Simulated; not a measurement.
# Timings for SiNH5BrCl: PBE, CCSD(T) and more

SiNH5BrCl has 9 atoms, and is taken here as neutral and with spin multiplicity 1. A run at the CCSD(T)/def2-TZVPP level (233 basis functions) needed 18 s, on 8 threads of an Intel Xeon 6975P-C (Granite Rapids). Every run below took under a minute.

Neighbour distances: Si–Br 2.24 Å, Si–Cl 2.10 Å, Si–H 1.47 Å, N–H 1.01 Å. No bond of normal length joins SiH2BrCl and NH3, which come within 2.37 Å. The geometry need not be a minimum. Single points, run with an electronic-structure code. Hardware for each run: 8 threads of an Intel Xeon 6975P-C (Granite Rapids).

| Method | Basis | Energy (hartree) | Correlation energy (hartree) | HOMO–LUMO gap (eV) | Wall time | Notes |
| --- | --- | --- | --- | --- | --- | --- |
| LDA | def2-TZVPP (233 functions) | −3375.06505 | – | – | 0.45 s |  |
| PBE-D4 | def2-TZVPP (233 functions) | −3380.96508 | – | – | 0.60 s |  |
| B97M-V | def2-TZVPP (233 functions) | −3381.09138 | – | – | 1.6 s |  |
| r²SCAN-D4 | def2-TZVPP (233 functions) | −3381.65621 | – | – | 1.1 s |  |
| HF | STO-3G (46 functions) | −3341.57356 | – | – | 0.10 s |  |
| B3LYP-D4 | def2-TZVPP (233 functions) | −3381.83729 | – | – | 0.90 s |  |
| PBE0-D4 | def2-TZVPP (233 functions) | −3381.12719 | – | 7.88 | 1.1 s |  |
| ωB97M-V | def2-TZVPP (233 functions) | −3381.53992 | – | – | 2.1 s |  |
| B2PLYP | def2-TZVPP (233 functions) | −3381.07557 | – | – | 1.5 s | 20 frozen orbitals |
| MP2 | def2-QZVPP (436 functions) | −3379.62825 | −1.19773 | – | 6.0 s | 20 frozen orbitals |
| RPA@PBE | def2-TZVPP (233 functions) | −3379.64870 | −1.34707 | – | 1.3 s | 20 frozen orbitals |
| CCSD(T) | def2-TZVPP (233 functions) | −3379.26530 | −0.90868 | – | 18 s | 20 frozen orbitals |

With matching settings and hardware, B2PLYP/def2-TZVPP took about as long as B97M-V/def2-TZVPP, RPA@PBE/def2-TZVPP about 0.79 times as long and CCSD(T)/def2-TZVPP about 11 times as long. A ratio under one can come from fewer iterations or a quieter host. No ratio to B97M-V/def2-TZVPP is drawn for B3LYP-D4/def2-TZVPP or MP2/def2-QZVPP, because of different settings or a very short run.

The CCSD(T)/def2-TZVPP run was launched with `dft run in.yaml --threads 8 --pin off --events-out ev --progress --plain --max-ram 19148MiB`.

Each time is the wall time of a single run on a host shared with other jobs, which makes it rough. The program was a development build of December 2026, and later builds may differ in speed. Unless noted, its times include a search for a lower state from other starts. The results hold for the settings shown, and need not be converged.
